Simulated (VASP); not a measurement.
# Timings for B3Si2: PBE and r²SCAN

The system is a crystal of composition B3Si2. A run at the r²SCAN level (10 atoms, 8×8×6 k mesh) needed 16 min in VASP, with 1 MPI rank on a virtual AMD Turin.

Cell: 10 atoms, space group P4_2cm, edges of 4.479, 4.479 and 5.540 Å, angles of 90°, 11.12 Å³ per atom. Single points with forces, stress and fields on a grid, run with VASP 6.6.1. Settings: an 8×8×6 k mesh; no spin polarisation.

| Method | Basis | Gap (eV) | Pressure (GPa) | Largest force (eV/Å) | Wall time | Hardware |
| --- | --- | --- | --- | --- | --- | --- |
| PBE | PAW (B, Si), 500 eV | none | 0.0 | 0.009 | 66 s | 1 MPI rank, Intel Xeon 6975P-C (Granite Rapids) |
| r²SCAN | PAW (B, Si), 550 eV | none | −1.1 | 0.172 | 16 min | 1 MPI rank, virtual AMD Turin |

No cost ratio is given, since the runs differ in hardware and settings. The time of r²SCAN includes a first step with PBE, which took 3.7 min. A busy host probably lengthened the run of r²SCAN.

Each step of the r²SCAN run was launched with `mpirun -np 1 vasp_std > vasp.out`.

Each time is the wall time of a single run on a shared host, where other jobs can slow it. The results hold for the settings shown, and need not be converged.
